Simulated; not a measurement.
# What HF and r²SCAN cost for SnGeNH2F

SnGeNH2F (SMILES [NH2][Ge]([F])=[Sn]) has 6 atoms, and is taken here as neutral and with spin multiplicity 3, which need not be its ground state. A run at the r²SCAN-D4/def2-SVP level (96 basis functions) finished in 5.7 s, on 1 thread of an Intel Xeon Platinum 8259CL (Cascade Lake). Every run below took under ten seconds.

Neighbour distances: Sn–Ge 2.58 Å, Ge–F 1.82 Å, Ge–N 1.80 Å, N–H 1.01 Å. Single points, run with an electronic-structure code. Settings: unrestricted. Each run used 1 thread of an Intel Xeon Platinum 8259CL (Cascade Lake).
- r²SCAN-D4 (def2-SVP, 96 functions; no search from other starts; core potential): 5.7 s; energy −2446.75846 hartree
- HF (STO-3G, 57 functions): 5.1 s; energy −8167.93547 hartree

No ratio is drawn from the two times, since the runs differ in settings.

The r²SCAN-D4/def2-SVP run was launched with `dft run input.yaml --threads 1 --pin off --max-ram 2610MiB --events-out events.jsonl --progress --plain --runs-dir runs`.

Times are wall-clock times, each measured once on a host shared with other jobs, which makes it rough. The program was a development build of December 2026, and later builds may differ in speed. Unless noted, its times include a search for a lower state from other starts. The results hold for the settings shown, and need not be converged.
